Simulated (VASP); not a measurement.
# How long does HSE06 take for Cs?

The system is a crystal of composition Cs. A run at the HSE06 level (4 atoms, 3×3×1 k mesh) finished in 4.3 min in VASP, with 1 MPI rank on an AMD EPYC 7R13 (Zen 3).

Starting cell: 2 atoms, space group P6_3/mmc, edges of 5.410, 5.410 and 8.835 Å, angles of 90°, 90° and 120°, 111.96 Å³ per atom. Relaxations of cell and atoms, computed with VASP 6.6.1. Settings: no spin polarisation.

| Method | Basis | k mesh | Relaxed volume (Å³/atom) | Gap (eV) | Wall time | Hardware |
| --- | --- | --- | --- | --- | --- | --- |
| LDA | PAW (Cs_sv), 500 eV | 9×9×5 | 96.19 | none | 2.9 min | 1 MPI rank, AMD EPYC (Zen 5) |
| PBEsol | PAW (Cs_sv), 500 eV | 10×10×6 | 108.62 | none | 3.6 min | 1 MPI rank, AMD EPYC (Zen 5) |
| r²SCAN | PAW (Cs_sv), 550 eV | 5×5×3 | 123.28 | none | 12 min | 1 MPI rank, Intel Xeon |

No ratio to LDA is drawn for r²SCAN, since the runs differ in hardware and settings. The time of r²SCAN includes a first relaxation with PBE, which took 3.8 min.

Another cell: 4 atoms, space group P6_3/mmc, edges of 4.027, 4.027 and 13.040 Å, angles of 90°, 90° and 60°, 45.77 Å³ per atom. Single points with forces and stress, computed with VASP 6.6.1. Settings: no spin polarisation.

| Method | Basis | k mesh | Gap (eV) | Pressure (GPa) | Wall time | Hardware | Notes |
| --- | --- | --- | --- | --- | --- | --- | --- |
| PBE | PAW (Cs_sv), 520 eV | 5×5×2 | none | 5.4 | 2.0 min | 1 MPI rank, Intel Xeon Platinum 8259CL (Cascade Lake) | also fields on a grid |
| HSE06 | PAW (Cs_sv), 400 eV | 3×3×1 | none | 5.2 | 4.3 min | 1 MPI rank, AMD EPYC 7R13 (Zen 3) |  |

No cost ratio is given, since the runs differ in hardware and settings. The time of HSE06 includes a first step with PBE, which took 11 s.

Each step of the HSE06 run was launched with `mpirun -np 1 vasp_std > vasp.out`.

Times are wall-clock times, each measured once on a host shared with other jobs, which makes it rough. The 3×3×1 mesh is coarse, and a denser one would cost more. The results hold for the settings shown, and need not be converged.
